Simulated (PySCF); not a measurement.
C6H6BClO2 at 2 levels of theory: results, times and hardware

C6H6BClO2 (SMILES OB(O)c1cccc(Cl)c1) has 16 atoms, and is taken here as neutral and with spin multiplicity 1. An NMR calculation at the PBE0/pcSseg-1 level (207 basis functions) needed 33 s in PySCF, on 1 thread of an Arm Neoverse V1. Every run below took under a minute.

Neighbour distances include: C–Cl 1.74 Å, B–O 1.37 Å, C–C 1.39 to 1.40 Å, B–C 1.57 Å. NMR calculation, computed with PySCF 2.14.0 (with in-house routines). Settings: pcSseg-1 (207 functions); density fitting. PBE0 took 33 s on 1 thread of an Arm Neoverse V1. Result: mean C shielding 45.3 ppm, mean H shielding 25.06 ppm, HOMO–LUMO gap 6.00 eV.

The geometry is the same as above. Single point with fields on a grid, computed with PySCF 2.14.0 (with in-house routines). Settings: ma-def2-SVP (214 functions); density fitting. ωB97X-D3(BJ) took 27 s on 1 thread of an Arm Neoverse V1. Result: energy −867.61074 hartree, HOMO–LUMO gap 9.90 eV, dipole 4.00 D.

Each time is the wall time of a single run on a host shared with other jobs, which makes it rough. The results hold for the settings shown, and need not be converged.
